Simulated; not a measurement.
# How long does CCSD(T) take for C4H13AlO4Si?

C4H13AlO4Si has 23 atoms, and is taken here as neutral and with spin multiplicity 1. A run at the CCSD(T)/def2-TZVPP level finished in 46 s, on one NVIDIA H100 GPU and 4 threads of an AMD EPYC 7R13 (Zen 3). Every run below took under a minute.

Neighbour distances include: Si–O 1.63 to 1.65 Å, Al–O 1.73 Å, Al–C 1.96 Å, C–C 1.53 Å. Single points, computed with an electronic-structure code. Settings: def2-TZVPP. Each one ran with one NVIDIA H100 GPU and 4 threads of an AMD EPYC 7R13 (Zen 3).

| Method | Energy (hartree) | Dipole (D) | Wall time | Notes |
| --- | --- | --- | --- | --- |
| PBE-D4 | −992.76634 | 0.95 | 14 s | also forces |
| r²SCAN-D4 | −993.29829 | 0.96 | 7.3 s | also forces |
| B3LYP-D4 | −993.67151 | 0.99 | 8.1 s | also forces |
| PBE0-D4 | −992.84670 | 1.00 | 15 s | also forces |
| ωB97M-V | −993.38027 | 0.99 | 18 s | also forces |
| B2PLYP | −993.01200 | – | 16 s |  |
| MP2 | −991.72064 | – | 7.4 s |  |
| CCSD(T) | −991.85421 | – | 46 s |  |

No ratio to PBE-D4 is drawn for the higher levels, because of different settings or a GPU on a shared host.

Each time is the wall time of a single run on a host shared with other jobs, which makes it rough. Other jobs may have used the GPU too. The times of the program are those of a development build of December 2026. Unless noted, its times include a search for a lower state from other starts. Results belong to these settings; their convergence is not shown here.
